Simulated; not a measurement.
# Timings for C4H5F3: BLYP, CCSD(T) and more

C4H5F3 (SMILES CC=CC(F)(F)F) has 12 atoms, and is taken here as neutral and with spin multiplicity 1. A run at the CCSD(T)/def2-TZVPP level (287 basis functions) took 9.1 min, on 4 threads of an Arm Neoverse V2. Every run below took under ten minutes.

Neighbour distances: C–F 1.34 Å, C–C 1.32 to 1.49 Å, C–H 1.09 Å. Single points, computed with an electronic-structure code. Hardware for each run: 4 threads of an Arm Neoverse V2.

| Method | Basis | Energy (hartree) | Correlation energy (hartree) | HOMO–LUMO gap (eV) | Dipole (D) | Wall time | Notes |
| --- | --- | --- | --- | --- | --- | --- | --- |
| BLYP-D4 | def2-TZVPP (287 functions) | −455.07506 | – | 5.50 | – | 2.4 s |  |
| revPBE-D4 | def2-TZVPP (287 functions) | −455.03009 | – | 5.54 | – | 2.4 s |  |
| B97M-V | def2-TZVPP (287 functions) | −455.05193 | – | 6.07 | – | 12 s |  |
| r²SCAN-D4 | def2-TZVPP (287 functions) | −454.94169 | – | 5.96 | 3.00 | 6.0 s | also forces |
| HSE06-D4 | def2-TZVPP (287 functions) | −454.66681 | – | 6.96 | – | 3.8 s |  |
| LC-ωPBE | def2-TZVPP (287 functions) | −454.88904 | – | 12.87 | – | 3.0 s |  |
| PBE0-D4 | def2-TZVPP (287 functions) | −454.68811 | – | 7.75 | – | 3.7 s |  |
| B2PLYP | def2-TZVPP (287 functions) | −454.85393 | – | – | – | 6.5 s | 7 frozen orbitals |
| MP2 | def2-QZVPP (549 functions) | −454.41680 | −1.50593 | – | – | 33 s | 7 frozen orbitals |
| RPA@PBE | def2-TZVPP (287 functions) | −454.97085 | −2.16077 | – | – | 8.0 s | 7 frozen orbitals |
| CCSD(T) | def2-TZVPP (287 functions) | −454.36514 | −1.47389 | – | – | 9.1 min | 7 frozen orbitals |

On like hardware and at like settings, B2PLYP/def2-TZVPP took about 2.7 times as long as BLYP-D4/def2-TZVPP, RPA@PBE/def2-TZVPP about 3.3 times and CCSD(T)/def2-TZVPP about 230 times. No ratio to BLYP-D4/def2-TZVPP is drawn for r²SCAN-D4/def2-TZVPP or MP2/def2-QZVPP, since the runs differ in settings.

The CCSD(T)/def2-TZVPP run was launched with `dft run in.yaml --threads 4 --pin off --events-out ev --progress --plain --max-ram 11315MiB`.

Each time is the wall time of a single run on a host shared with other jobs, which makes it rough. The times of the program are those of a development build of December 2026. Unless noted, its times include a search for a lower state from other starts. Results belong to these settings; their convergence is not shown here.
